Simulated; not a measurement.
# What r²SCAN and PBE0 cost for C4H8Be

C4H8Be (SMILES [BeH][CH]=C(C)C) has 13 atoms, and is taken here as neutral and with spin multiplicity 3, which need not be its ground state. A run at the PBE0/def2-TZVPD level (242 basis functions) took 11 s, on 2 threads of an Arm Neoverse V2. Every run below took under a minute.

Neighbour distances: C–C 1.35 to 1.51 Å, Be–C 1.66 Å, C–H 1.09 to 1.10 Å, Be–H 1.33 Å. Single point, computed with an electronic-structure code. Settings: def2-TZVPD (242 functions); unrestricted. PBE0 took 11 s on 2 threads of an Arm Neoverse V2. Result: energy −171.64963 hartree.

Another geometry was used too. Neighbour distances: C–C 1.34 to 1.50 Å, Be–C 1.69 Å, C–H 1.09 Å, Be–H 1.28 Å. Single point, run with an electronic-structure code. Settings: def2-SVP (105 functions); unrestricted; no search from other starts. r²SCAN-D4 took 3.9 s on 2 threads of an Arm Neoverse V2. Result: energy −171.56883 hartree.

The PBE0/def2-TZVPD run was launched with `dft run input.yaml --threads 2 --pin off --max-ram 4350MiB --events-out events.jsonl --progress --plain --runs-dir runs`.

Times are wall-clock times, each measured once on a host shared with other jobs, which makes it rough. The program was a development build of December 2026, and later builds may differ in speed. Unless noted, its times include a search for a lower state from other starts. The results hold for the settings shown, and need not be converged.
